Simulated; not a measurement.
# CH4FNS at 2 levels of theory: results, times and hardware

CH4FNS (SMILES NC=[SH]F) has 8 atoms, and is taken here as neutral and with spin multiplicity 1. A run at the r²SCAN-D4/def2-SVP level (80 basis functions) finished in 1.2 s, on 2 threads of an Arm Neoverse V1. Every run below took under ten seconds.

Neighbour distances include: S–F 1.90 Å, C–S 1.71 Å, C–N 1.34 Å, S–H 1.33 Å. Single points, computed with an electronic-structure code. Hardware for each run: 2 threads of an Arm Neoverse V1.
- r²SCAN-D4 (def2-SVP, 80 functions; no search from other starts): 1.2 s; energy −592.81924 hartree
- HF (STO-3G, 28 functions): 0.10 s; energy −584.39827 hartree

No cost ratio is given, since the runs differ in settings.

The r²SCAN-D4/def2-SVP run was launched with `dft run input.yaml --threads 2 --pin off --max-ram 4350MiB --events-out events.jsonl --progress --plain --runs-dir runs`.

Times are wall-clock times, each measured once on a host shared with other jobs, which makes it rough. The program was a development build of December 2026, and later builds may differ in speed. Unless noted, its times include a search for a lower state from other starts. Results belong to these settings; their convergence is not shown here.
